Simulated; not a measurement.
# C5H9NOSi: results and run times by method

C5H9NOSi (SMILES COC1=C(N)C=C[SiH2]1) has 17 atoms, and is taken here as neutral and with spin multiplicity 1. A run at the r²SCAN-D4/def2-SVP level (161 basis functions) needed 5.4 s, on 2 threads of an Arm Neoverse V1. Every run below took under ten seconds.

Neighbour distances include: Si–C 1.88 to 1.89 Å, C–O 1.38 to 1.41 Å, C–N 1.40 Å, C–C 1.34 to 1.46 Å. Single points, run with an electronic-structure code. Each run used 2 threads of an Arm Neoverse V1.
- r²SCAN-D4 (def2-SVP, 161 functions; no search from other starts): 5.4 s; energy −614.81202 hartree, HOMO–LUMO gap 2.64 eV
- HF (STO-3G, 53 functions): 0.48 s; energy −605.38996 hartree

No ratio is drawn from the two times, since the runs differ in settings.

The r²SCAN-D4/def2-SVP run was launched with `dft run input.yaml --threads 2 --pin off --max-ram 5220MiB --events-out events.jsonl --progress --plain --runs-dir runs`.

Each time is the wall time of a single run on a host shared with other jobs, which makes it rough. The program was a development build of December 2026, and later builds may differ in speed. Unless noted, its times include a search for a lower state from other starts. Results belong to these settings; their convergence is not shown here.
